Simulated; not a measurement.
# Ga2N2H6: results and run times by method

Ga2N2H6 has 10 atoms, and is taken here with a charge of +1 and with spin multiplicity 2. A run at the PBE0-D4/def2-TZVP level (194 basis functions) took 9.5 s, on 4 threads of an Arm Neoverse V2. Every run below took under a minute.

Neighbour distances: Ga–Ga 2.45 Å, Ga–N 1.83 Å, Ga–H 1.58 Å, N–H 1.00 to 1.01 Å. Single points, run with an electronic-structure code. Settings: unrestricted. Each one ran with 4 threads of an Arm Neoverse V2.

| Method | Basis | Energy (hartree) | Wall time | Notes |
| --- | --- | --- | --- | --- |
| PBE0-D4 | def2-TZVP (194 functions) | −3961.95719 | 9.5 s |  |
| ωB97X-V | 6-31G* (104 functions) | −3961.58315 | 11 s | also forces |

No cost ratio is given, since the runs differ in settings.

The PBE0-D4/def2-TZVP run was launched with `dft run in.yaml --threads 4 --pin off --events-out ev --progress --plain --max-ram 10444MiB`.

Times are wall-clock times, each measured once on a host shared with other jobs, which makes it rough. The program was a development build of December 2026, and later builds may differ in speed. Unless noted, its times include a search for a lower state from other starts. The results hold for the settings shown, and need not be converged.
